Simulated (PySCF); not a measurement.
# The cost of calculations on C6H8Er

C6H8Er has 15 atoms, and is taken here with a charge of +1 and with spin multiplicity 1. A run at the TPSSh level (157 basis functions) took 15 s in PySCF, on 4 threads of an Arm Neoverse V1, building on an earlier run.

Neighbour distances: Er–C 2.84 to 2.86 Å, C–C 1.41 Å, Er–H 1.93 Å, C–H 1.09 Å. Single points with forces, computed with PySCF 2.14.0. Settings: Er lcecp-1-SVP with ECP57, C def2-SVP, H def2-SVP (157 functions); density fitting; 11 f electrons in the core, outside the multiplicity; started from an earlier run. Hardware for each run: 4 threads of an Arm Neoverse V1.
- M06-L: 15 s; energy −271.25002 hartree, HOMO–LUMO gap 3.18 eV
- TPSS: 15 s; energy −271.33015 hartree, HOMO–LUMO gap 2.95 eV
- TPSSh: 15 s; energy −271.30122 hartree, HOMO–LUMO gap 3.70 eV
- ωB97X: 12 s; energy −271.20991 hartree, HOMO–LUMO gap 8.95 eV

No ratio to M06-L is drawn for TPSSh or ωB97X, because of a start from an earlier run.

The TPSSh run was launched with `OMP_NUM_THREADS=4 python run.py`.

Times are wall-clock times, each measured once on a shared host, where other jobs can slow it. Results belong to these settings; their convergence is not shown here.
